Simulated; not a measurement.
# How long does r²SCAN take for CH3FNO?

CH3FNO (SMILES [F].[NH][CH]O) has 7 atoms, and is taken here as neutral and with spin multiplicity 2. A run at the r²SCAN-D4/def2-SVP level (71 basis functions) took 3.3 s, on 1 thread of an Arm Neoverse V1. Every run below took under ten seconds.

Neighbour distances include: C–O 1.30 Å, C–N 1.25 Å, O–H 0.97 Å, N–H 1.01 Å. No bond of normal length joins CH3NO and F, which come within 1.49 Å. Single points, run with an electronic-structure code. Settings: unrestricted. Hardware for each run: 1 thread of an Arm Neoverse V1.

| Method | Basis | Energy (hartree) | Wall time | Notes |
| --- | --- | --- | --- | --- |
| r²SCAN-D4 | def2-SVP (71 functions) | −269.27811 | 3.3 s | no search from other starts |
| HF | STO-3G (23 functions) | −264.63390 | 0.76 s |  |

No ratio is drawn from the two times, since the runs differ in settings.

The r²SCAN-D4/def2-SVP run was launched with `dft run input.yaml --threads 1 --pin off --max-ram 2610MiB --events-out events.jsonl --progress --plain --runs-dir runs`.

Each time is the wall time of a single run on a host shared with other jobs, which makes it rough. The program was a development build of December 2026, and later builds may differ in speed. Unless noted, its times include a search for a lower state from other starts. Results belong to these settings; their convergence is not shown here.
